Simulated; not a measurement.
# The cost of calculations on CHF3W

CHF3W has 6 atoms, and is taken here with a charge of +1 and with spin multiplicity 2. A run at the PBE0-D4/def2-TZVP level (170 basis functions) needed 14 s, on 4 threads of an Intel Xeon Platinum 8581C (Emerald Rapids), building on an earlier run.

Neighbour distances: W–F 1.87 Å, W–C 1.74 Å, C–H 1.09 Å. Single points, run with an electronic-structure code. Settings: def2-TZVP (170 functions); unrestricted; no search from other starts; core potential; started from an earlier run. Hardware for each run: 4 threads of an Intel Xeon Platinum 8581C (Emerald Rapids).
- PBE-D4: 3.9 s; energy −404.95885 hartree
- r²SCAN-D4: 10 s; energy −405.13039 hartree
- PBE0-D4: 14 s; energy −404.87540 hartree

No ratio to PBE-D4 is drawn for r²SCAN-D4 or PBE0-D4, because of a start from an earlier run.

The PBE0-D4 run was launched with `dft run in.yaml --threads 4 --pin off --events-out ev --progress --plain --max-ram 3916MiB`.

Each time is the wall time of a single run on a host shared with other jobs, which makes it rough. The times of the program are those of a development build of December 2026. Results belong to these settings; their convergence is not shown here.
